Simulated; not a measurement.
What PBEsol and r²SCAN cost for SbOBr

The system is a crystal of composition SbOBr. A relaxation of cell and atoms at the r²SCAN+rVV10 level (6 atoms, 6×6×4 k mesh) finished in 40 s, on 2 threads of an AMD EPYC 7R13 (Zen 3). Every run below took under a minute.

Starting cell: 6 atoms, space group P6_3/mmc, edges of 4.353, 4.353 and 6.404 Å, angles of 90°, 90° and 120°, 17.51 Å³ per atom. Relaxation of cell and atoms, computed with an electronic-structure code. Settings: plane waves to 500 eV with PAW; a 6×6×4 k mesh; no spin polarisation. r²SCAN+rVV10 took 40 s on 2 threads of an AMD EPYC 7R13 (Zen 3). Result: relaxed volume 17.86 Å³/atom, no gap.

Starting cell: 6 atoms, space group P6_3/mmc, edges of 3.882, 3.882 and 9.887 Å, angles of 90°, 90° and 120°, 21.50 Å³ per atom. Relaxation of cell and atoms, computed with an electronic-structure code. Settings: plane waves to 420 eV with PAW; a 6×6×2 k mesh; no spin polarisation. PBEsol took 18 s on 2 threads of an AMD EPYC 7R13 (Zen 3). Result: relaxed volume 17.51 Å³/atom, no gap.

The r²SCAN+rVV10 run was launched with:
    dft run input.yaml --threads 2 --pin off --max-ram 20275MiB --backend cpu --events-out ev --progress --plain --runs-dir out

Times are wall-clock times, each measured once on a shared host, where other jobs can slow it. The program was a development build of December 2026, and later builds may differ in speed. The results hold for the settings shown, and need not be converged.
